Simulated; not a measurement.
# C3H8S at 2 levels of theory: results, times and hardware

C3H8S (SMILES C=C.CS) has 12 atoms, and is taken here as neutral and with spin multiplicity 1. A run at the r²SCAN-D4/def2-SVP level (100 basis functions) needed 1.4 s, on 2 threads of an Arm Neoverse V2.

Neighbour distances: C–S 1.82 Å, C–C 1.32 Å, S–H 1.33 Å, C–H 1.08 to 1.09 Å. No bond of normal length joins CH4S and C2H4, which come within 2.79 Å. Single points, computed with an electronic-structure code. Hardware for each run: 2 threads of an Arm Neoverse V2.
- r²SCAN-D4 (def2-SVP, 100 functions; no search from other starts): 1.4 s; energy −516.95975 hartree
- HF (STO-3G, 32 functions): 0.10 s; energy −509.96805 hartree

No ratio is drawn from the two times, since the runs differ in settings.

The r²SCAN-D4/def2-SVP run was launched with `dft run input.yaml --threads 2 --pin off --max-ram 4350MiB --events-out events.jsonl --progress --plain --runs-dir runs`.

Times are wall-clock times, each measured once on a shared host, where other jobs can slow it. The times of the program are those of a development build of December 2026. Unless noted, its times include a search for a lower state from other starts. Results belong to these settings; their convergence is not shown here.
